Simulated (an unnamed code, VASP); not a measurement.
# How long does PBE0 take for KB3H8?

The system is a periodic cell of composition KB3H8. A run at the PBE0 level (24 atoms, 2×2×2 k mesh) needed 10 min in VASP, with 1 MPI rank on an AMD EPYC 7R13 (Zen 3).

Starting cell: 24 atoms, space group Cmcm, edges of 5.487, 5.487 and 8.196 Å, angles of 90°, 90° and 94.8°, 10.25 Å³ per atom. Relaxations of cell and atoms, run with the unnamed code. Settings: a 4×4×4 k mesh; no spin polarisation. Each run used 6 threads of an Intel Xeon 6975P-C (Granite Rapids).
- LDA (plane waves to 420 eV with PAW (an earlier set)): relaxed volume 8.50 Å³/atom, gap 5.18 eV
- PBE (plane waves to 420 eV with PAW (an earlier set)): relaxed volume 10.48 Å³/atom, gap 5.76 eV
- r²SCAN (plane waves to 500 eV with PAW (an earlier set)): relaxed volume 9.69 Å³/atom, gap 6.22 eV

No ratio to PBE is drawn for r²SCAN, since the runs differ in settings.

Another cell: 24 atoms, space group Cmcm, edges of 5.388, 5.388 and 8.044 Å, angles of 90°, 90° and 95.4°, 9.69 Å³ per atom. Single points with forces and stress, run with VASP 6.6.1. Settings: plane waves to 520 eV with PAW (B, H, K_sv); no spin polarisation.
- r²SCAN (4×4×4 mesh): 11 min with 1 MPI rank on an AMD EPYC 9R45 (Zen 5); gap 6.23 eV, pressure 0.0 GPa, largest force 0.030 eV/Å
- PBE0 (2×2×2 mesh; PRECFOCK = Fast): 10 min with 1 MPI rank on an AMD EPYC 7R13 (Zen 3); gap 7.78 eV, pressure 0.3 GPa, largest force 0.103 eV/Å

No cost ratio is given, since the runs differ in hardware and settings. The times of r²SCAN and PBE0 include a first step with PBE, which took 3.4 min and 95 s. A busy host probably lengthened the run of r²SCAN.

Each step of the PBE0 run was launched with `mpirun -np 1 vasp_std > vasp.out`.

Times are wall-clock times, each measured once on a host shared with other jobs, which makes it rough. Gaps are read on the k mesh, which can miss the band edges. The results hold for the settings shown, and need not be converged.
